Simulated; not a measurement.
# Timings for Ag4S2: PBE, RPA@PBE and more

Ag4S2 has 6 atoms, and is taken here with a charge of +1 and with spin multiplicity 2. A run at the RPA@PBE/def2-TZVP level (234 basis functions) finished in 22 s, on 4 threads of an Arm Neoverse V2, building on an earlier run. Every run below took under a minute.

Neighbour distances: Ag–Ag 2.75 to 2.85 Å, Ag–S 2.37 to 2.54 Å, S–S 2.17 Å. Single points, computed with an electronic-structure code. Settings: unrestricted; no search from other starts. Each one ran with 4 threads of an Arm Neoverse V2.

| Method | Basis | Energy (hartree) | Correlation energy (hartree) | Wall time | Notes |
| --- | --- | --- | --- | --- | --- |
| LDA | def2-TZVP (234 functions) | −1380.50857 | – | 4.0 s | core potential; started from an earlier run |
| PBE-D4 | def2-TZVP (234 functions) | −1383.98074 | – | 9.0 s | core potential; started from an earlier run; also forces |
| r²SCAN-D4 | def2-TZVP (234 functions) | −1384.39748 | – | 23 s | core potential; started from an earlier run |
| HF | STO-3G (126 functions) | −21372.75345 | – | 52 s |  |
| BHLYP-D4 | def2-TZVP (234 functions) | −1383.86788 | – | 16 s | core potential; started from an earlier run |
| PBE0-D4 | def2-TZVP (234 functions) | −1383.95941 | – | 20 s | core potential; started from an earlier run |
| r²SCANh-D4 | def2-TZVP (234 functions) | −1384.32633 | – | 30 s | core potential; started from an earlier run |
| MP2 | def2-TZVP (234 functions) | −1381.67957 | −2.23991 | 14 s | 10 frozen orbitals; core potential; started from an earlier run |
| RPA@PBE | def2-TZVP (234 functions) | −1382.33547 | −3.04244 | 22 s | 10 frozen orbitals; core potential; started from an earlier run |

No ratio to PBE-D4/def2-TZVP is drawn for the higher levels, since the runs differ in settings. ⟨S²⟩ of the unrestricted determinant reaches 3.70, against 0.75 for a pure spin state.

The RPA@PBE/def2-TZVP run was launched with `dft run in.yaml --threads 4 --pin off --events-out ev --progress --plain --max-ram 4787MiB`.

Times are wall-clock times, each measured once on a host shared with other jobs, which makes it rough. The program was a development build of December 2026, and later builds may differ in speed. Results belong to these settings; their convergence is not shown here.
